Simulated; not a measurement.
# C3H4BeO: results and run times by method

C3H4BeO has 9 atoms, and is taken here as neutral and with spin multiplicity 1. A run at the r²SCAN-D4/def2-SVP level (85 basis functions) finished in 2.7 s, on 1 thread of an Arm Neoverse V1.

Neighbour distances include: C–O 1.36 Å, C–C 1.33 to 1.50 Å, Be–O 1.45 Å, Be–C 1.74 to 2.13 Å. Single points, computed with an electronic-structure code. Each one ran with 1 thread of an Arm Neoverse V1.

| Method | Basis | Energy (hartree) | Wall time | Notes |
| --- | --- | --- | --- | --- |
| r²SCAN-D4 | def2-SVP (85 functions) | −206.39828 | 2.7 s | no search from other starts |
| HF | STO-3G (29 functions) | −202.80913 | 0.30 s |  |

No ratio is drawn from the two times, since the runs differ in settings.

The r²SCAN-D4/def2-SVP run was launched with `dft run input.yaml --threads 1 --pin off --max-ram 2610MiB --events-out events.jsonl --progress --plain --runs-dir runs`.

Times are wall-clock times, each measured once on a host shared with other jobs, which makes it rough. The times of the program are those of a development build of December 2026. Unless noted, its times include a search for a lower state from other starts. The results hold for the settings shown, and need not be converged.
